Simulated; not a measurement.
CHP2 at 11 levels of theory: results, times and hardware

CHP2 has 4 atoms, and is taken here with a charge of +1 and with spin multiplicity 3, which need not be its ground state. A run at the CCSDT(Q)/cc-pVDZ level (55 basis functions) needed 2.0 min, on 1 thread of an Arm Neoverse V1. Every run below took under five minutes.

Neighbour distances: C–P 1.71 Å, C–H 1.10 Å. Single points, computed with an electronic-structure code. Settings: cc-pVDZ (55 functions). Each one ran with 1 thread of an Arm Neoverse V1.

Method    Energy (hartree)  Correlation energy (hartree)  Wall time  Notes
PBE       −720.63123        –                             6.5 s      unrestricted
r²SCAN    −720.91299        –                             19 s       unrestricted
HF        −719.56514        –                             3.4 s      unrestricted
B3LYP     −721.02585        –                             16 s       unrestricted
PBE0      −720.68233        –                             9.5 s      unrestricted
ωB97M-V   −720.93509        –                             39 s       unrestricted
B2PLYP    −720.69183        –                             13 s       11 frozen orbitals; unrestricted
MP2       −719.85842        −0.30328                      6.0 s      11 frozen orbitals; restricted open-shell
RPA@PBE   −720.06687        −0.56111                      11 s       11 frozen orbitals; unrestricted
CCSD(T)   −719.91142        −0.34628                      23 s       11 frozen orbitals; unrestricted
CCSDT(Q)  −719.91484        −0.34970                      2.0 min    11 frozen orbitals; unrestricted

No ratio to PBE is drawn for the higher levels, because of different settings or searches for a lower state. CCSDT(Q) lies 3.42 millihartree below CCSD(T).

The CCSDT(Q) run was launched with:
    dft run in.yaml --threads 1 --pin off --events-out ev --progress --plain --max-ram 2393MiB

Each time is the wall time of a single run on a host shared with other jobs, which makes it rough. The program was a development build of December 2026, and later builds may differ in speed. Unless noted, its times include a search for a lower state from other starts. The results hold for the settings shown, and need not be converged.
